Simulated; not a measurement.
# The cost of calculations on C2H6ClNSi2

C2H6ClNSi2 (SMILES C#CN([SiH3])[SiH2]Cl) has 12 atoms, and is taken here as neutral and with spin multiplicity 1. A run at the CCSD(T)/def2-SVP level (126 basis functions) took 20 s, on 2 threads of an Arm Neoverse V2. Every run below took under a minute.

Neighbour distances include: Si–Cl 2.08 Å, Si–N 1.76 to 1.78 Å, C–N 1.36 Å, C–C 1.21 Å. Single points, computed with an electronic-structure code. Each run used 2 threads of an Arm Neoverse V2.
- MP2 (def2-TZVPP, 303 functions; 18 frozen orbitals): 13 s; energy −1172.09873 hartree, correlation energy −0.94014 hartree
- CCSD(T) (def2-SVP, 126 functions; 18 frozen orbitals): 20 s; energy −1171.46728 hartree, correlation energy −0.82846 hartree

No ratio is drawn from the two times, since the runs differ in settings.

Another geometry was used too. Neighbour distances include: Si–Cl 2.01 Å, Si–N 1.74 to 1.75 Å, C–N 1.35 Å, C–C 1.20 Å. Single point, computed with an electronic-structure code. Settings: def2-SVP (126 functions); no search from other starts. r²SCAN-D4 took 3.3 s on 2 threads of an Arm Neoverse V2. Result: energy −1173.17469 hartree, HOMO–LUMO gap 5.44 eV.

The CCSD(T)/def2-SVP run was launched with `dft run input.yaml --threads 2 --pin off --max-ram 5220MiB --events-out events.jsonl --progress --plain --runs-dir runs`.

Times are wall-clock times, each measured once on a shared host, where other jobs can slow it. The times of the program are those of a development build of December 2026. Unless noted, its times include a search for a lower state from other starts. Results belong to these settings; their convergence is not shown here.
